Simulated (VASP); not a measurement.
# What PBE and r²SCAN cost for RaGe3

The system is a crystal of composition RaGe3. A run at the r²SCAN level (4 atoms, 8×8×8 k mesh) took 5.1 min in VASP, with 1 MPI rank on an AMD EPYC (Zen 5). Every run below took under ten minutes.

Cell: 4 atoms, space group Pm-3m, edges of 4.755 Å, angles of 90°, 26.88 Å³ per atom. Single points, run with VASP 6.6.1. Settings: an 8×8×8 k mesh; no spin polarisation.
- LDA (plane waves to 500 eV with PAW (Ge_d, Ra_sv)): 1.7 min with 1 MPI rank on an Intel Xeon (Emerald Rapids); no gap, pressure −3.8 GPa
- PBE (plane waves to 500 eV with PAW (Ge_d, Ra_sv)): 2.1 min with 1 MPI rank on an Intel Xeon (Emerald Rapids); no gap, pressure 0.0 GPa
- r²SCAN (plane waves to 550 eV with PAW (Ge_d, Ra_sv); also fields on a grid): 5.1 min with 1 MPI rank on an AMD EPYC (Zen 5); no gap, pressure −0.2 GPa

No ratio to PBE is drawn for r²SCAN, since the runs differ in hardware and settings. The time of r²SCAN includes a first step with PBE, which took 67 s. A busy host probably lengthened the run of PBE.

Each step of the r²SCAN run was launched with `mpirun -np 1 vasp_std > vasp.out`.

Times are wall-clock times, each measured once on a shared host, where other jobs can slow it. The results hold for the settings shown, and need not be converged.
